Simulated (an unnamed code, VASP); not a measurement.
HfAl: results and run times by method

The system is a crystal of composition HfAl. A run at the r²SCAN+SOC level (2 atoms, 11×11×11 k mesh) finished in 7.0 min in VASP, with 1 MPI rank on an AMD EPYC 9R14 (Zen 4).

Starting cell: 2 atoms, space group Fm-3m, edges of 3.874 Å, angles of 60°, 20.55 Å³ per atom. Relaxation of cell and atoms, computed with the unnamed code. Further output: fields on a grid. Settings: plane waves to 420 eV with PAW; a 14×14×14 k mesh; no spin polarisation; PBEsol. Result: relaxed volume 20.47 Å³/atom, no gap.

Another cell: 2 atoms, space group Fm-3m, edges of 3.568 Å, angles of 60°, 16.06 Å³ per atom. Single point with populations, computed with VASP 6.6.1. Settings: plane waves to 550 eV with PAW (Al, Hf_pv); an 11×11×11 k mesh; noncollinear spin. r²SCAN+SOC took 7.0 min with 1 MPI rank on an AMD EPYC 9R14 (Zen 4). Result: pressure 38.6 GPa.

The time of r²SCAN+SOC includes a first step with PBE, which took 54 s.

Each step of the r²SCAN+SOC run was launched with:
    mpirun -np 1 vasp_ncl > vasp.out

Times are wall-clock times, each measured once on a host shared with other jobs, which makes it rough. The results hold for the settings shown, and need not be converged.
